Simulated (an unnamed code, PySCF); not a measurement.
# How long does CCSD(T) take for C5H6N2?

C5H6N2 (SMILES C=Cc1ncc[nH]1) has 13 atoms, and is taken here as neutral and with spin multiplicity 1. A run at the CCSD(T)/def2-SVP level (128 basis functions) took 19 s in the unnamed code, on 2 threads of an Intel Xeon.

Neighbour distances: C–N 1.32 to 1.37 Å, C–C 1.34 to 1.45 Å, N–H 1.01 Å, C–H 1.09 to 1.10 Å. Single points, computed with the unnamed code. Each run used 2 threads of an Intel Xeon.
- MP2 (def2-TZVPP, 301 functions; 7 frozen orbitals): 15 s; energy −303.01217 hartree, correlation energy −1.19554 hartree
- CCSD(T) (def2-SVP, 128 functions; 7 frozen orbitals): 19 s; energy −302.54295 hartree, correlation energy −1.06263 hartree

No ratio is drawn from the two times, since the runs differ in settings.

Another geometry was used too. Neighbour distances: C–N 1.32 to 1.37 Å, C–C 1.33 to 1.44 Å, N–H 1.01 Å, C–H 1.07 to 1.08 Å. TDDFT calculation with polarisability and fields on a grid, run with PySCF 2.14.0 (with in-house routines). Settings: def2-SVPD (188 functions); density fitting; PBE0 (6 singlets and 2 triplets). Result: lowest singlet excitation 4.96 eV, HOMO–LUMO gap 5.40 eV.

Neighbour distances: C–N 1.32 to 1.37 Å, C–C 1.33 to 1.44 Å, N–H 1.01 Å, C–H 1.07 to 1.08 Å. Single point, run with the unnamed code. Settings: def2-SVP (128 functions); no search from other starts. r²SCAN-D4 took 3.6 s on 2 threads of an Intel Xeon. Result: energy −303.22773 hartree.

The CCSD(T)/def2-SVP run was launched with `dft run input.yaml --threads 2 --pin off --max-ram 4350MiB --events-out events.jsonl --progress --plain --runs-dir runs`.

Times are wall-clock times, each measured once on a host shared with other jobs, which makes it rough. The unnamed code was a development build of December 2026, and later builds may differ in speed. Unless noted, its times include a search for a lower state from other starts. Results belong to these settings; their convergence is not shown here.
